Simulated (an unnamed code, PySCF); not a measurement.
What r²SCAN and CCSD(T) cost for C3H8O3S

C3H8O3S (SMILES CS(=O)(=O)CCO) has 15 atoms, and is taken here as neutral and with spin multiplicity 1. A run at the CCSD(T)/def2-SVP level (142 basis functions) finished in 29 s in the unnamed code, on 4 threads of an Arm Neoverse V1.

Neighbour distances include: S–O 1.46 to 1.47 Å, C–S 1.78 to 1.80 Å, C–O 1.39 Å, C–C 1.53 Å. Single points, computed with the unnamed code. Hardware for each run: 4 threads of an Arm Neoverse V1.

Method   Basis                       Energy (hartree)  Correlation energy (hartree)  Wall time  Notes
MP2      def2-TZVPP (340 functions)  −741.92890        −1.42962                      8.7 s      11 frozen orbitals
CCSD(T)  def2-SVP (142 functions)    −741.10751        −1.21459                      29 s       11 frozen orbitals

No cost ratio is given, since the runs differ in settings.

Another geometry was used too. Neighbour distances include: S–O 1.43 to 1.44 Å, C–S 1.82 Å, C–O 1.39 Å, C–C 1.52 Å. NMR calculation with fields on a grid, computed with PySCF 2.14.0 (with in-house routines). Settings: ANO-RCC-VDZP (142 functions); density fitting; ωB97X-D. Result: mean C shielding 135.7 ppm, mean H shielding 28.63 ppm, HOMO–LUMO gap 11.52 eV.

Another geometry was used too. Neighbour distances include: S–O 1.43 to 1.44 Å, C–S 1.81 to 1.82 Å, C–O 1.40 Å, C–C 1.53 Å. Single point, computed with the unnamed code. Settings: def2-SVP (142 functions); no search from other starts. r²SCAN-D4 took 1.9 s on 4 threads of an Arm Neoverse V1. Result: energy −742.33624 hartree.

The CCSD(T)/def2-SVP run was launched with:
    dft run input.yaml --threads 4 --pin off --max-ram 7830MiB --events-out events.jsonl --progress --plain --runs-dir runs

Each time is the wall time of a single run on a host shared with other jobs, which makes it rough. The unnamed code was a development build of December 2026, and later builds may differ in speed. Unless noted, its times include a search for a lower state from other starts. The results hold for the settings shown, and need not be converged.
